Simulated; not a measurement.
# The cost of calculations on Cs2PdAs2

The system is a crystal of composition Cs2PdAs2. A relaxation of cell and atoms at the r²SCAN+rVV10 level (5 atoms, 6×6×6 k mesh) finished in 2.3 min, on 2 threads of an Intel Xeon Platinum 8375C (Ice Lake). Every run below took under five minutes.

Starting cell: 5 atoms, space group R-3m, edges of 11.407 Å, angles of 20.7°, 32.52 Å³ per atom. Relaxation of cell and atoms, computed with an electronic-structure code. Further output: fields on a grid. Settings: plane waves to 500 eV with PAW; a 6×6×6 k mesh; no spin polarisation. r²SCAN+rVV10 took 2.3 min on 2 threads of an Intel Xeon Platinum 8375C (Ice Lake). Result: relaxed volume 33.24 Å³/atom, no gap.

Starting cell: 5 atoms, space group R-3m, edges of 10.867 Å, angles of 23°, 34.48 Å³ per atom. Relaxation of cell and atoms, computed with an electronic-structure code. Settings: plane waves to 420 eV with PAW; a 6×6×6 k mesh; no spin polarisation. PBEsol took 1.9 min on 2 threads of an Intel Xeon Platinum 8375C (Ice Lake). Result: relaxed volume 32.52 Å³/atom, no gap.

The r²SCAN+rVV10 run was launched with `dft run input.yaml --threads 2 --pin off --max-ram 2211MiB --backend cpu --events-out ev --progress --plain --runs-dir out`.

Times are wall-clock times, each measured once on a host shared with other jobs, which makes it rough. The times of the program are those of a development build of December 2026. Results belong to these settings; their convergence is not shown here.
